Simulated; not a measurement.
Timings for CH2F2S: r²SCAN, CCSD(T) and more

CH2F2S (SMILES FCSF) has 6 atoms, and is taken here as neutral and with spin multiplicity 1. A run at the CCSD(T)/def2-TZVPP level (163 basis functions) finished in 55 s, on 1 thread of an Arm Neoverse V2. Every run below took under a minute.

Neighbour distances: S–F 1.68 Å, C–S 1.80 Å, C–F 1.38 Å, C–H 1.11 Å. Single points, computed with an electronic-structure code. Hardware for each run: 1 thread of an Arm Neoverse V2.

Method   Basis                       Energy (hartree)  Correlation energy (hartree)  HOMO–LUMO gap (eV)  Dipole (D)  Wall time  Notes
PBE0     def2-TZVPD (181 functions)  −636.89182        –                             5.71                2.26        5.1 s      also forces
CCSD(T)  def2-TZVPP (163 functions)  −636.40651        −0.89958                      –                   –           55 s       8 frozen orbitals

No cost ratio is given, since the runs differ in settings.

Another geometry was used too. Neighbour distances: S–F 1.65 Å, C–S 1.84 Å, C–F 1.35 Å, C–H 1.09 Å. Single point, computed with an electronic-structure code. Settings: def2-SVP (70 functions); no search from other starts. r²SCAN-D4 took 1.4 s on 1 thread of an Arm Neoverse V2. Result: energy −636.67733 hartree.

The CCSD(T)/def2-TZVPP run was launched with:
    dft run input.yaml --threads 1 --pin off --max-ram 2610MiB --events-out events.jsonl --progress --plain --runs-dir runs

Each time is the wall time of a single run on a shared host, where other jobs can slow it. The program was a development build of December 2026, and later builds may differ in speed. Unless noted, its times include a search for a lower state from other starts. The results hold for the settings shown, and need not be converged.
